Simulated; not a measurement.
# The cost of calculations on C4H6Li

C4H6Li (SMILES C=CC=C.[Li+]) has 11 atoms, and is taken here with a charge of +1 and with spin multiplicity 1. A run at the CCSD(T)/def2-TZVPPD level (272 basis functions) finished in 34 s, on 4 threads of an Intel Xeon 6975P-C (Granite Rapids). Every run below took under a minute.

Neighbour distances: C–C 1.34 to 1.46 Å, C–H 1.08 to 1.09 Å. No bond of normal length joins Li and C4H6, which come within 3.29 Å. Single points, run with an electronic-structure code. Settings: def2-TZVPPD (272 functions). Hardware for each run: 4 threads of an Intel Xeon 6975P-C (Granite Rapids).
- PBE-D4: 1.1 s; energy −163.12181 hartree
- r²SCAN-D4: 1.8 s; energy −163.25524 hartree
- B3LYP-D4: 1.4 s; energy −163.38569 hartree
- PBE0-D4: 1.4 s; energy −163.14545 hartree, HOMO–LUMO gap 5.02 eV
- ωB97M-V: 3.8 s; energy −163.26547 hartree
- CCSD(T) (4 frozen orbitals): 34 s; energy −162.99492 hartree, correlation energy −0.75163 hartree

On like hardware and at like settings, r²SCAN-D4 took about 1.6 times as long as PBE-D4, ωB97M-V about 3.4 times and CCSD(T) about 30 times.

The CCSD(T) run was launched with `dft run in.yaml --threads 4 --pin off --events-out ev --progress --plain --max-ram 9574MiB`.

Times are wall-clock times, each measured once on a host shared with other jobs, which makes it rough. The program was a development build of December 2026, and later builds may differ in speed. Unless noted, its times include a search for a lower state from other starts. Results belong to these settings; their convergence is not shown here.
